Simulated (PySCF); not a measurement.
# BSiNH4Cl2: results and run times by method

BSiNH4Cl2 (SMILES N[SiH2]B(Cl)Cl) has 9 atoms, and is taken here as neutral and with spin multiplicity 1. An NMR calculation at the PBE0/pcSseg-1 level (126 basis functions) finished in 4.8 s in PySCF, on 1 thread of an AMD EPYC 9R45 (Zen 5). Every run below took under ten seconds.

Neighbour distances include: B–Cl 1.72 to 1.73 Å, Si–N 1.73 Å, B–Si 1.99 Å, Si–H 1.47 to 1.48 Å. NMR calculations, computed with PySCF 2.14.0 (with in-house routines). Settings: pcSseg-1 (126 functions); density fitting. Each one ran with 1 thread of an AMD EPYC 9R45 (Zen 5).

| Method | Mean H shielding (ppm) | HOMO–LUMO gap (eV) | Wall time | Notes |
| --- | --- | --- | --- | --- |
| PBE0 | 29.42 | 5.20 | 4.8 s | also field gradients |
| mPW1PW91 | 29.26 | 5.23 | 5.0 s | continuum solvent, methanol |

No cost ratio is given, since the runs differ in settings.

Each time is the wall time of a single run on a host shared with other jobs, which makes it rough. The results hold for the settings shown, and need not be converged.
